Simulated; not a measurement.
# InSiH6O2Cl at 2 levels of theory: results, times and hardware

InSiH6O2Cl has 11 atoms, and is taken here as neutral and with spin multiplicity 1. A geometry optimisation at the B3LYP-D4/def2-SVP level (120 basis functions) finished in 29 s, on 4 threads of an Arm Neoverse V1. Every run below took under five minutes.

Neighbour distances at the start: In–Cl 2.34 Å, In–O 2.00 Å, Si–H 1.48 to 1.49 Å, O–H 0.97 Å. No bond of normal length joins InH2O2Cl and SiH4, which come within 2.22 Å. Geometry optimisation, run with an electronic-structure code. Settings: def2-SVP (120 functions); core potential. B3LYP-D4 took 29 s on 4 threads of an Arm Neoverse V1. Result: energy −1093.68930 hartree, dipole 3.42 D.

Neighbour distances at the start: In–Cl 2.42 Å, In–O 1.99 Å, Si–H 1.48 to 1.49 Å, O–H 0.97 Å. No bond of normal length joins InH2O2Cl and SiH4, which come within 2.49 Å. Geometry optimisation, computed with an electronic-structure code. Settings: def2-SVP (120 functions); core potential. r²SCAN-D4 took 77 s on 4 threads of an Arm Neoverse V2. Result: energy −1093.52020 hartree, dipole 1.14 D.

The B3LYP-D4 run was launched with `dft run input.yaml --threads 4 --pin off --max-ram 5120MiB --backend cpu --events-out ev --progress --plain --runs-dir out`.

Times are wall-clock times, each measured once on a host shared with other jobs, which makes it rough. The times of the program are those of a development build of December 2026. Unless noted, its times include a search for a lower state from other starts. The results hold for the settings shown, and need not be converged.
